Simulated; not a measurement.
# C4H5FO2Se at 3 levels of theory: results, times and hardware

C4H5FO2Se (SMILES O=C(O)C1CC(F)[Se]1) has 13 atoms, and is taken here as neutral and with spin multiplicity 1. A run at the CCSD(T)/def2-SVP level (155 basis functions) took 67 s, on 4 threads of an Arm Neoverse V1. Every run below took under five minutes.

Neighbour distances include: C–Se 1.98 to 1.99 Å, C–F 1.35 Å, C–O 1.20 to 1.34 Å, C–C 1.50 to 1.53 Å. Single points, computed with an electronic-structure code. Each one ran with 4 threads of an Arm Neoverse V1.
- MP2 (def2-TZVPP, 335 functions; 16 frozen orbitals): 12 s; energy −2805.18118 hartree, correlation energy −1.63221 hartree
- CCSD(T) (def2-SVP, 155 functions; 16 frozen orbitals): 67 s; energy −2804.15868 hartree, correlation energy −1.39146 hartree

No cost ratio is given, since the runs differ in settings.

Another geometry was used too. Neighbour distances include: C–Se 2.00 to 2.01 Å, C–F 1.35 Å, C–O 1.20 to 1.34 Å, C–C 1.50 to 1.53 Å. Single point, computed with an electronic-structure code. Settings: def2-SVP (155 functions); no search from other starts. r²SCAN-D4 took 2.4 s on 4 threads of an Arm Neoverse V1. Result: energy −2806.46391 hartree.

The CCSD(T)/def2-SVP run was launched with `dft run input.yaml --threads 4 --pin off --max-ram 7830MiB --events-out events.jsonl --progress --plain --runs-dir runs`.

Each time is the wall time of a single run on a shared host, where other jobs can slow it. The program was a development build of December 2026, and later builds may differ in speed. Unless noted, its times include a search for a lower state from other starts. The results hold for the settings shown, and need not be converged.
